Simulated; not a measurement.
# Li2Si4 at 3 levels of theory: results, times and hardware

Li2Si4 has 6 atoms, and is taken here as neutral and with spin multiplicity 3, which need not be its ground state. A run at the PBE0-D4/def2-TZVP level (176 basis functions) needed 27 s, on 4 threads of an Arm Neoverse N1.

Neighbour distances: Si–Si 2.27 to 2.45 Å, Li–Si 2.44 to 2.50 Å. Single points, computed with an electronic-structure code. Settings: def2-TZVP (176 functions); unrestricted; no search from other starts. Each run used 4 threads of an Arm Neoverse N1.

| Method | Energy (hartree) | Wall time | Notes |
| --- | --- | --- | --- |
| PBE-D4 | −1172.38371 | 7.5 s | started from an earlier run |
| r²SCAN-D4 | −1172.87771 | 35 s | started from an earlier run |
| PBE0-D4 | −1172.47849 | 27 s |  |

No ratio to PBE-D4 is drawn for r²SCAN-D4 or PBE0-D4, because of different settings or a start from an earlier run.

The PBE0-D4 run was launched with `dft run in.yaml --threads 4 --pin off --events-out ev --progress --plain --max-ram 3916MiB`.

Times are wall-clock times, each measured once on a shared host, where other jobs can slow it. The times of the program are those of a development build of December 2026. The results hold for the settings shown, and need not be converged.
